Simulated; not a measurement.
# How long does r²SCAN take for NaLi5?

The system is a crystal of composition NaLi5. A run at the r²SCAN level (6 atoms, 8×8×8 k mesh) finished in 2.0 min, on 4 threads of an Arm Neoverse V1. Every run below took under five minutes.

Cell: 6 atoms, space group Cmmm, edges of 4.822, 6.378 and 6.378 Å, angles of 135.4°, 90° and 90°, 22.96 Å³ per atom. Single points with forces, stress, bands on a path, DOS, Bader charges, populations and fields on a grid, computed with an electronic-structure code. Settings: an 8×8×8 k mesh; no spin polarisation. Hardware for each run: 4 threads of an Arm Neoverse V1.
- PBE (plane waves to 420 eV with PAW): 93 s; no gap, pressure 0.0 GPa, largest force 0.000 eV/Å
- r²SCAN (plane waves to 500 eV with PAW): 2.0 min; no gap, pressure 0.4 GPa, largest force 0.018 eV/Å

No ratio is drawn from the two times, since the runs differ in settings.

The r²SCAN run was launched with `dft run input.yaml --threads 4 --pin off --max-ram 8192MiB --backend cpu --events-out ev --progress --plain --runs-dir out`.

Times are wall-clock times, each measured once on a host shared with other jobs, which makes it rough. The times of the program are those of a development build of December 2026. The results hold for the settings shown, and need not be converged.
